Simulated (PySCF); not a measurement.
# Timings for C5H5F3: BHandHLYP and PBE0

C5H5F3 (SMILES C=C=C(C)C(F)(F)F) has 13 atoms, and is taken here as neutral and with spin multiplicity 1. An NMR calculation at the PBE0/pcSseg-1 level (161 basis functions) took 33 s in PySCF, on 1 thread of an Intel Xeon Platinum 8259CL (Cascade Lake). Every run below took under a minute.

Neighbour distances: C–F 1.34 to 1.35 Å, C–C 1.29 to 1.50 Å, C–H 1.08 to 1.09 Å. NMR calculations with field gradients, run with PySCF 2.14.0 (with in-house routines). Settings: density fitting. Hardware for each run: 1 thread of an Intel Xeon Platinum 8259CL (Cascade Lake).

| Method | Basis | Mean C shielding (ppm) | Mean H shielding (ppm) | HOMO–LUMO gap (eV) | Wall time | Notes |
| --- | --- | --- | --- | --- | --- | --- |
| BHandHLYP | pcseg-1 (137 functions) | 86.2 | 28.43 | 9.99 | 20 s | continuum solvent, tetrahydrofuran |
| PBE0 | pcSseg-1 (161 functions) | 76.0 | 28.35 | 7.76 | 33 s | also fields on a grid |

No ratio is drawn from the two times, since the runs differ in settings.

Times are wall-clock times, each measured once on a host shared with other jobs, which makes it rough. Results belong to these settings; their convergence is not shown here.
